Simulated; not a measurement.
# The cost of calculations on C4H2F2Sn

C4H2F2Sn has 9 atoms, and is taken here as neutral and with spin multiplicity 1. A run at the r²SCAN-D4/def2-SVP level (120 basis functions) took 2.9 s, on 2 threads of an Arm Neoverse V2. Every run below took under ten seconds.

Neighbour distances include: Sn–F 2.06 Å, Sn–C 2.26 Å, C–F 1.41 Å, C–C 1.30 to 1.51 Å. Single points, computed with an electronic-structure code. Hardware for each run: 2 threads of an Arm Neoverse V2.

| Method | Basis | Energy (hartree) | HOMO–LUMO gap (eV) | Wall time | Notes |
| --- | --- | --- | --- | --- | --- |
| r²SCAN-D4 | def2-SVP (120 functions) | −567.14123 | 1.95 | 2.9 s | no search from other starts; core potential |
| HF | STO-3G (59 functions) | −6309.94521 | – | 0.60 s |  |

No ratio is drawn from the two times, since the runs differ in settings.

The r²SCAN-D4/def2-SVP run was launched with `dft run input.yaml --threads 2 --pin off --max-ram 5220MiB --events-out events.jsonl --progress --plain --runs-dir runs`.

Each time is the wall time of a single run on a host shared with other jobs, which makes it rough. The times of the program are those of a development build of December 2026. Unless noted, its times include a search for a lower state from other starts. Results belong to these settings; their convergence is not shown here.
